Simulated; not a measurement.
HfSiNH7O3: results and run times by method

HfSiNH7O3 has 13 atoms, and is taken here as neutral and with spin multiplicity 3, which need not be its ground state. A run at the CCSD(T)/def2-SVP level (141 basis functions) took 2.2 min, on 4 threads of an Intel Xeon Platinum 8259CL (Cascade Lake), building on an earlier run. Every run below took under five minutes.

Neighbour distances include: Hf–O 1.93 to 2.03 Å, Hf–N 2.35 Å, Si–N 1.78 Å, Si–H 1.48 to 1.50 Å. Single points, run with an electronic-structure code. Settings: unrestricted; no search from other starts; core potential; started from an earlier run. Hardware for each run: 4 threads of an Intel Xeon Platinum 8259CL (Cascade Lake).

Method     Basis                      Energy (hartree)  Correlation energy (hartree)  Wall time  Notes
PBE-D4     def2-TZVP (243 functions)  −621.97191        –                             4.8 s
revPBE-D4  def2-TZVP (243 functions)  −622.32233        –                             5.5 s
B97M-V     def2-TZVP (243 functions)  −622.25483        –                             15 s
r²SCAN-D4  def2-TZVP (243 functions)  −622.26764        –                             10 s
PBE0-D4    def2-TZVP (243 functions)  −621.96207        –                             9.5 s
MP2        def2-TZVP (243 functions)  −621.10698        −1.29626                      7.5 s      9 frozen orbitals
CCSD(T)    def2-SVP (141 functions)   −620.45221        −1.10377                      2.2 min    9 frozen orbitals

No ratio to PBE-D4/def2-TZVP is drawn for the higher levels, because of different settings or a start from an earlier run.

The CCSD(T)/def2-SVP run was launched with:
    dft run in.yaml --threads 4 --pin off --events-out ev --progress --plain --max-ram 8704MiB

Times are wall-clock times, each measured once on a shared host, where other jobs can slow it. The program was a development build of December 2026, and later builds may differ in speed. Results belong to these settings; their convergence is not shown here.
